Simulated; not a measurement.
# Y2O3 at 8 levels of theory: results, times and hardware

Y2O3 has 5 atoms, and is taken here with a charge of −1 and with spin multiplicity 2. A run at the CCSD(T)/def2-SVPD level (137 basis functions) needed 3.8 min, on 4 threads of an Intel Xeon at 2.5 GHz, building on an earlier run.

Neighbour distances: Y–Y 3.13 Å, Y–O 2.04 to 2.24 Å, O–O 1.50 Å. Single points, computed with an electronic-structure code. Settings: unrestricted; no search from other starts. Each one ran with 4 threads of an Intel Xeon at 2.5 GHz.

| Method | Basis | Energy (hartree) | Correlation energy (hartree) | Wall time | Notes |
| --- | --- | --- | --- | --- | --- |
| LDA | def2-TZVPD (200 functions) | −300.78906 | – | 3.8 s | core potential; started from an earlier run |
| BLYP-D4 | def2-TZVPD (200 functions) | −302.49870 | – | 8.0 s | core potential; started from an earlier run |
| r²SCAN-D4 | def2-TZVPD (200 functions) | −302.49112 | – | 38 s | core potential; started from an earlier run |
| HF | STO-3G (69 functions) | −6816.55347 | – | 5.0 s |  |
| PBE0-D4 | def2-TZVPD (200 functions) | −302.29866 | – | 25 s | core potential; started from an earlier run |
| r²SCANh-D4 | def2-TZVPD (200 functions) | −302.44623 | – | 44 s | core potential; started from an earlier run |
| MP2 | def2-TZVPD (200 functions) | −301.77994 | −1.19453 | 13 s | 3 frozen orbitals; core potential; started from an earlier run |
| CCSD(T) | def2-SVPD (137 functions) | −301.33259 | −1.02827 | 3.8 min | 3 frozen orbitals; core potential; started from an earlier run |

No ratio to LDA/def2-TZVPD is drawn for the higher levels, because of different settings or a start from an earlier run. The highest filled level lies above zero in at least one run, where the extra charge is then held only by the finite basis. ⟨S²⟩ of the unrestricted determinant reaches 1.55, against 0.75 for a pure spin state. The T1 diagnostic reaches 0.063, so coupled cluster is less dependable here than usual.

The CCSD(T)/def2-SVPD run was launched with `dft run in.yaml --threads 4 --pin off --events-out ev --progress --plain --max-ram 4787MiB`.

Each time is the wall time of a single run on a shared host, where other jobs can slow it. The times of the program are those of a development build of December 2026. The results hold for the settings shown, and need not be converged.
